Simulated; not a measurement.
The cost of calculations on HfO2Cl2

HfO2Cl2 has 5 atoms, and is taken here as neutral and with spin multiplicity 1. A run at the CCSDT(Q)/def2-SVP level (96 basis functions) finished in 7.3 min, on one NVIDIA H100 GPU and 2 threads of an AMD EPYC 7R13 (Zen 3). Every run below took under ten minutes.

Neighbour distances: Hf–Cl 2.36 Å, Hf–O 1.91 Å, O–O 1.49 Å. Single points, computed with an electronic-structure code. Settings: def2-SVP (96 functions); core potential.

Method    Energy (hartree)  Correlation energy (hartree)  HOMO–LUMO gap (eV)  Dipole (D)  Wall time  Hardware                                            Notes
PBE       −1118.09830       –                             2.72                –           2.2 s      1 thread, AMD EPYC 7R13 (Zen 3)
r²SCAN    −1118.49311       –                             –                   1.49        6.5 s      1 thread, AMD EPYC 7R13 (Zen 3)                     also forces
HF        −1115.90202       –                             –                   –           3.4 s      1 thread, AMD EPYC 7R13 (Zen 3)                     unrestricted
B3LYP     −1118.63299       –                             –                   –           3.0 s      1 thread, AMD EPYC 7R13 (Zen 3)
BHLYP     −1118.40034       –                             –                   –           3.4 s      1 thread, AMD EPYC 7R13 (Zen 3)
PBE0      −1118.11735       –                             5.12                1.70        3.6 s      1 thread, AMD EPYC 7R13 (Zen 3)                     also forces
B2PLYP    −1118.00421       –                             –                   –           4.8 s      1 thread, AMD EPYC 7R13 (Zen 3)                     16 frozen orbitals
RPA@PBE   −1116.95720       −1.12689                      –                   –           4.4 s      1 thread, AMD EPYC 7R13 (Zen 3)                     16 frozen orbitals
CCSD(T)   −1116.68198       −0.77996                      –                   –           34 s       1 thread, AMD EPYC 7R13 (Zen 3)                     16 frozen orbitals; also forces
CCSDT(Q)  −1116.68587       −0.78384                      –                   –           7.3 min    1 × NVIDIA H100 + 2 threads, AMD EPYC 7R13 (Zen 3)  16 frozen orbitals

With matching settings and hardware, B3LYP took about 1.3 times as long as PBE, B2PLYP about 2.1 times and RPA@PBE about 2.0 times. No ratio to PBE is drawn for some of the others, since the runs differ in hardware or settings. CCSDT(Q) lies 3.89 millihartree below CCSD(T).

The CCSDT(Q) run was launched with:
    dft run in.yaml --threads 2 --pin off --events-out ev --progress --plain --max-ram 24576MiB --backend cuda --devices 0, --max-vram 18GiB

Times are wall-clock times, each measured once on a shared host, where other jobs can slow it. Other jobs may have used the GPU too. The times of the program are those of a development build of December 2026. Unless noted, its times include a search for a lower state from other starts. Results belong to these settings; their convergence is not shown here.
